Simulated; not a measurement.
# Timings for Pt16S: PBE, r²SCAN and more

The system is a slab of composition Pt16S. A run at the r²SCAN level (17 atoms, 6×6×1 k mesh) finished in 2.3 min, on 4 threads of an Arm Neoverse V2. Every run below took under five minutes.

Cell: 17 atoms, edges of 5.544, 5.544 and 23.290 Å, angles of 90°, 90° and 60°. Single points with forces, computed with an electronic-structure code. Settings: a 6×6×1 k mesh; no spin polarisation. Each run used 4 threads of an Arm Neoverse V2.
- LDA (plane waves to 420 eV with PAW): 67 s; no gap, largest force 0.839 eV/Å
- PBE (plane waves to 420 eV with PAW): 77 s; no gap, largest force 0.709 eV/Å
- r²SCAN (plane waves to 500 eV with PAW): 2.3 min; no gap, largest force 0.513 eV/Å

No ratio to PBE is drawn for r²SCAN, since the runs differ in settings. The forces show that the atoms are well away from equilibrium.

The r²SCAN run was launched with `dft run input.yaml --threads 4 --pin off --max-ram 8192MiB --backend cpu --events-out ev --progress --plain --runs-dir out`.

Times are wall-clock times, each measured once on a shared host, where other jobs can slow it. The times of the program are those of a development build of December 2026. Results belong to these settings; their convergence is not shown here.
